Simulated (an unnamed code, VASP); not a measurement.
# How long does HSE06 take for TaSe2?

The system is a crystal of composition TaSe2. A run at the HSE06 level (6 atoms, 4×4×1 k mesh) finished in 12 min in VASP, with 1 MPI rank on an Intel Xeon 6975P-C (Granite Rapids).

Starting cell: 6 atoms, space group P6_3/mmc, edges of 3.434, 3.434 and 12.683 Å, angles of 90°, 90° and 120°, 21.58 Å³ per atom. Relaxations at fixed volume, computed with the unnamed code. Further output: populations. Settings: an 8×8×2 k mesh; spin-polarised; started from an earlier run. Each one ran with 4 threads of an Arm Neoverse V2.

| Method | Basis | Gap (eV) | Net moment (μB) |
| --- | --- | --- | --- |
| PBEsol-D3(BJ) | PAW, 420 eV | none | 0.00 |
| r²SCAN-D4 | PAW, 500 eV | none | 1.41 |

Another cell: 6 atoms, space group P6_3/mmc, edges of 3.430, 3.430 and 12.710 Å, angles of 90°, 90° and 120°, 21.58 Å³ per atom. Single points with forces and stress, computed with VASP 6.6.1. Each run used 1 MPI rank on an Intel Xeon 6975P-C (Granite Rapids).

| Method | Basis | k mesh | Gap (eV) | Pressure (GPa) | Largest force (eV/Å) | Net moment (μB) | Wall time | Notes |
| --- | --- | --- | --- | --- | --- | --- | --- | --- |
| PBE | PAW (Se, Ta), 500 eV | 9×9×2 | none | 2.7 | 0.025 | – | 50 s | no spin polarisation |
| HSE06 | PAW (Se, Ta_pv), 450 eV | 4×4×1 | none | 1.5 | 0.428 | 1.88 | 12 min | PRECFOCK = Fast; spin-polarised; also populations |

No cost ratio is given, since the runs differ in settings. The time of HSE06 includes a first step with PBE, which took 24 s.

Each step of the HSE06 run was launched with `mpirun -np 1 vasp_std > vasp.out`.

Each time is the wall time of a single run on a host shared with other jobs, which makes it rough. The 4×4×1 mesh is coarse, and a denser one would cost more. Some runs may not have reached the lowest state. Results belong to these settings; their convergence is not shown here.
